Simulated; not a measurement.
# What PBE and r²SCAN cost for Ga3AsTe3

The system is a crystal of composition Ga3AsTe3. A run at the r²SCAN level (7 atoms, 10×10×6 k mesh) needed 11 min, on 1 thread of an Intel Xeon 6975P-C (Granite Rapids).

Cell: 7 atoms, space group Cm, edges of 7.253, 7.253 and 7.293 Å, angles of 98.6°, 98.6° and 33.4°, 29.78 Å³ per atom. Single points with forces, stress, bands on a path, DOS, Bader charges and populations, computed with an electronic-structure code. Settings: a 10×10×6 k mesh; no spin polarisation. Each run used 1 thread of an Intel Xeon 6975P-C (Granite Rapids).

| Method | Basis | Gap (eV) | Pressure (GPa) | Largest force (eV/Å) | Wall time |
| --- | --- | --- | --- | --- | --- |
| PBE | PAW, 420 eV | none | 0.0 | 0.009 | 7.3 min |
| r²SCAN | PAW, 500 eV | none | −1.7 | 0.343 | 11 min |

No ratio is drawn from the two times, since the runs differ in settings.

The r²SCAN run was launched with `dft run input.yaml --threads 1 --pin off --max-ram 2560MiB --backend cpu --events-out ev --progress --plain --runs-dir out`.

Times are wall-clock times, each measured once on a host shared with other jobs, which makes it rough. The times of the program are those of a development build of December 2026. The results hold for the settings shown, and need not be converged.
